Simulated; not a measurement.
What PBE and r²SCAN cost for MgGdRh2

The system is a crystal of composition MgGdRh2. A relaxation of cell and atoms at the r²SCAN level (4 atoms, 12×12×12 k mesh) took 5.0 min, on 1 thread of an Arm Neoverse V1. Every run below took under ten minutes.

Starting cell: 4 atoms, space group Fm-3m, edges of 4.642 Å, angles of 60°, 17.68 Å³ per atom. Relaxations of cell and atoms, computed with an electronic-structure code. Further output: populations. Settings: a 12×12×12 k mesh; spin-polarised.

Method  Basis        Relaxed volume (Å³/atom)  Gap (eV)  Net moment (μB)  Wall time  Hardware
PBE     PAW, 420 eV  18.05                     none      7.12             73 s       1 thread, Intel Xeon Platinum 8488C (Sapphire Rapids)
r²SCAN  PAW, 500 eV  17.65                     none      7.19             5.0 min    1 thread, Arm Neoverse V1

No cost ratio is given, since the runs differ in hardware and settings.

The r²SCAN run was launched with:
    dft run input.yaml --threads 1 --pin off --max-ram 2560MiB --backend cpu --events-out ev --progress --plain --runs-dir out

Times are wall-clock times, each measured once on a shared host, where other jobs can slow it. The program was a development build of December 2026, and later builds may differ in speed. With spin, its times can include a search for a lower state. Some runs may not have reached the lowest state. Results belong to these settings; their convergence is not shown here.
